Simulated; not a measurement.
# C6H5ClOS: results and run times by method

C6H5ClOS (SMILES Cc1c(Cl)occc1=S) has 14 atoms, and is taken here as neutral and with spin multiplicity 1. A run at the r²SCAN-D4/def2-SVP level (159 basis functions) finished in 3.3 s, on 4 threads of an Arm Neoverse V1. Every run below took under ten seconds.

Neighbour distances include: C–Cl 1.72 Å, C–S 1.65 Å, C–O 1.35 Å, C–C 1.34 to 1.49 Å. Single points, run with an electronic-structure code. Each one ran with 4 threads of an Arm Neoverse V1.

| Method | Basis | Energy (hartree) | Wall time | Notes |
| --- | --- | --- | --- | --- |
| r²SCAN-D4 | def2-SVP (159 functions) | −1164.51987 | 3.3 s | no search from other starts |
| HF | STO-3G (58 functions) | −1148.86760 | 0.45 s |  |

No ratio is drawn from the two times, since the runs differ in settings.

The r²SCAN-D4/def2-SVP run was launched with `dft run input.yaml --threads 4 --pin off --max-ram 7830MiB --events-out events.jsonl --progress --plain --runs-dir runs`.

Times are wall-clock times, each measured once on a host shared with other jobs, which makes it rough. The program was a development build of December 2026, and later builds may differ in speed. Unless noted, its times include a search for a lower state from other starts. Results belong to these settings; their convergence is not shown here.
